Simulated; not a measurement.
# CAl2O2: results and run times by method

CAl2O2 (SMILES [C]1[O][Al]2[O][Al]12) has 5 atoms, and is taken here as neutral and with spin multiplicity 3, which need not be its ground state. A run at the r²SCAN-D4/def2-SVP level (78 basis functions) finished in 8.4 s, on 1 thread of an Intel Xeon at 2.5 GHz (Skylake/Cascade Lake). Every run below took under ten seconds.

Neighbour distances: Al–Al 2.87 Å, Al–O 1.69 to 1.79 Å, Al–C 2.04 Å, C–O 1.26 Å. Single points, run with an electronic-structure code. Settings: unrestricted. Hardware for each run: 1 thread of an Intel Xeon at 2.5 GHz (Skylake/Cascade Lake).
- r²SCAN-D4 (def2-SVP, 78 functions; no search from other starts): 8.4 s; energy −672.93330 hartree
- HF (STO-3G, 33 functions): 8.1 s; energy −663.04101 hartree

No ratio is drawn from the two times, since the runs differ in settings. ⟨S²⟩ of the unrestricted determinant reaches 2.74, against 2.00 for a pure spin state.

The r²SCAN-D4/def2-SVP run was launched with `dft run input.yaml --threads 1 --pin off --max-ram 2610MiB --events-out events.jsonl --progress --plain --runs-dir runs`.

Times are wall-clock times, each measured once on a shared host, where other jobs can slow it. The times of the program are those of a development build of December 2026. Unless noted, its times include a search for a lower state from other starts. Results belong to these settings; their convergence is not shown here.
